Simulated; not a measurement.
CH2FSiZn: results and run times by method

CH2FSiZn (SMILES FC[Si][Zn]) has 6 atoms, and is taken here as neutral and with spin multiplicity 2. A run at the r²SCAN-D4/def2-SVP level (87 basis functions) needed 2.7 s, on 2 threads of an Intel Xeon at 2.7 GHz. Every run below took under a minute.

Neighbour distances: Zn–Si 2.36 Å, Si–C 1.97 Å, C–F 1.39 Å, C–H 1.10 Å. Single points, run with an electronic-structure code. Settings: unrestricted. Hardware for each run: 2 threads of an Intel Xeon at 2.7 GHz.

Method     Basis                    Energy (hartree)  Wall time  Notes
r²SCAN-D4  def2-SVP (87 functions)  −2207.37272       2.7 s      no search from other starts
HF         STO-3G (39 functions)    −2179.59867       19 s

No ratio is drawn from the two times, since the runs differ in settings. ⟨S²⟩ of the unrestricted determinant reaches 2.20, against 0.75 for a pure spin state.

The r²SCAN-D4/def2-SVP run was launched with:
    dft run input.yaml --threads 2 --pin off --max-ram 4350MiB --events-out events.jsonl --progress --plain --runs-dir runs

Times are wall-clock times, each measured once on a host shared with other jobs, which makes it rough. The program was a development build of December 2026, and later builds may differ in speed. Unless noted, its times include a search for a lower state from other starts. Results belong to these settings; their convergence is not shown here.
